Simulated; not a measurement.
# Al4H at 3 levels of theory: results, times and hardware

Al4H has 5 atoms, and is taken here with a charge of +1 and with spin multiplicity 3, which need not be its ground state. A run at the PBE0-D4/def2-TZVP level (154 basis functions) took 3.7 s, on 4 threads of an Arm Neoverse V1.

Neighbour distances: Al–Al 2.61 Å. No bond of normal length joins Al4 and H, which come within 2.05 Å. Single points, run with an electronic-structure code. Settings: def2-TZVP (154 functions); unrestricted; no search from other starts. Hardware for each run: 4 threads of an Arm Neoverse V1.

| Method | Energy (hartree) | Wall time | Notes |
| --- | --- | --- | --- |
| PBE-D4 | −969.51815 | 2.2 s | started from an earlier run |
| r²SCAN-D4 | −969.92256 | 7.5 s | started from an earlier run |
| PBE0-D4 | −969.58938 | 3.7 s |  |

No ratio to PBE-D4 is drawn for r²SCAN-D4 or PBE0-D4, because of different settings or a start from an earlier run.

The PBE0-D4 run was launched with `dft run in.yaml --threads 4 --pin off --events-out ev --progress --plain --max-ram 3916MiB`.

Times are wall-clock times, each measured once on a shared host, where other jobs can slow it. The program was a development build of December 2026, and later builds may differ in speed. Results belong to these settings; their convergence is not shown here.
